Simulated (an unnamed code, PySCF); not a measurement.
# C5H10O at 2 levels of theory: results, times and hardware

C5H10O (SMILES CCC(=O)CC) has 16 atoms, and is taken here as neutral and with spin multiplicity 3, which need not be its ground state. A run at the B3LYP-D4/def2-TZVP level (246 basis functions) finished in 8.6 min in PySCF, on 4 threads of an Intel Xeon Platinum 8259CL (Cascade Lake).

Neighbour distances: C–O 1.21 Å, C–C 1.52 Å, C–H 1.09 to 1.10 Å. Single point, run with PySCF 2.14.0. Settings: def2-TZVP (246 functions); unrestricted; density fitting. B3LYP-D4 took 8.6 min on 4 threads of an Intel Xeon Platinum 8259CL (Cascade Lake). Result: energy −271.76798 hartree, dipole 1.53 D.

Another geometry was used too. Neighbour distances: C–O 1.23 Å, C–C 1.44 to 1.66 Å, C–H 0.86 to 1.27 Å. The geometry need not be a minimum. Single point, run with the unnamed code. Settings: 6-31G* (104 functions); unrestricted; B97. Result: energy −271.41749 hartree.

The B3LYP-D4/def2-TZVP run was launched with `python input.py`.

Times are wall-clock times, each measured once on a shared host, where other jobs can slow it. Results belong to these settings; their convergence is not shown here.
